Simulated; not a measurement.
# Timings for LaBr3: PBE, CCSD(T) and more

LaBr3 has 4 atoms, and is taken here as neutral and with spin multiplicity 1. A run at the CCSD(T)/def2-SVP level (128 basis functions) needed 10 s, on 4 threads of an Arm Neoverse V1, building on an earlier run. Every run below took under a minute.

Neighbour distances: La–Br 2.75 Å. Single points, computed with an electronic-structure code. Settings: no search from other starts; core potential; started from an earlier run. Each run used 4 threads of an Arm Neoverse V1.

| Method | Basis | Energy (hartree) | Correlation energy (hartree) | HOMO–LUMO gap (eV) | Dipole (D) | Wall time | Notes |
| --- | --- | --- | --- | --- | --- | --- | --- |
| PBE-D4 | def2-TZVP (184 functions) | −7753.17521 | – | 3.54 | – | 2.8 s |  |
| revPBE-D4 | def2-TZVP (184 functions) | −7753.69655 | – | 3.59 | – | 2.7 s |  |
| r²SCAN-D4 | def2-TZVP (184 functions) | −7754.29152 | – | 4.21 | 2.75 | 8.0 s | also forces |
| HF | def2-TZVP (184 functions) | −7748.69625 | – | 10.52 | – | 2.3 s |  |
| HSE06-D4 | def2-TZVP (184 functions) | −7753.43868 | – | 4.69 | – | 4.9 s |  |
| PBE0-D4 | def2-TZVP (184 functions) | −7753.42626 | – | 5.45 | – | 4.7 s |  |
| ωB97M-V | def2-TZVP (184 functions) | −7753.80528 | – | 8.95 | – | 17 s |  |
| B2PLYP | def2-TZVP (184 functions) | −7753.07520 | – | – | – | 8.0 s | 27 frozen orbitals |
| MP2 | def2-TZVP (184 functions) | −7749.71582 | −1.01957 | – | – | 3.4 s | 27 frozen orbitals |
| RPA@PBE | def2-TZVP (184 functions) | −7750.13635 | −1.50213 | – | – | 6.0 s | 27 frozen orbitals |
| CCSD(T) | def2-SVP (128 functions) | −7748.61640 | −0.86602 | – | – | 10 s | 27 frozen orbitals |

No ratio to PBE-D4/def2-TZVP is drawn for the higher levels, because of different settings or a start from an earlier run.

The CCSD(T)/def2-SVP run was launched with `dft run in.yaml --threads 4 --pin off --events-out ev --progress --plain --max-ram 3916MiB`.

Each time is the wall time of a single run on a shared host, where other jobs can slow it. The program was a development build of December 2026, and later builds may differ in speed. The results hold for the settings shown, and need not be converged.
